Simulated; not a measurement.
GaBPH2F at 2 levels of theory: results, times and hardware

GaBPH2F has 6 atoms, and is taken here as neutral and with spin multiplicity 1. A run at the r²SCAN-D4/def2-SVP level (88 basis functions) finished in 0.74 s, on 2 threads of an Intel Xeon 6975P-C (Granite Rapids). Every run below took under ten seconds.

Neighbour distances include: Ga–P 2.57 Å, Ga–F 2.11 Å, P–F 1.98 Å, B–P 1.79 Å. Single points, run with an electronic-structure code. Hardware for each run: 2 threads of an Intel Xeon 6975P-C (Granite Rapids).

Method     Basis                    Energy (hartree)  HOMO–LUMO gap (eV)  Wall time  Notes
r²SCAN-D4  def2-SVP (88 functions)  −2391.55289       3.17                0.74 s     no search from other starts
HF         STO-3G (39 functions)    −2361.27185       –                   0.40 s

No cost ratio is given, since the runs differ in settings.

The r²SCAN-D4/def2-SVP run was launched with:
    dft run input.yaml --threads 2 --pin off --max-ram 4350MiB --events-out events.jsonl --progress --plain --runs-dir runs

Each time is the wall time of a single run on a shared host, where other jobs can slow it. The times of the program are those of a development build of December 2026. Unless noted, its times include a search for a lower state from other starts. Results belong to these settings; their convergence is not shown here.
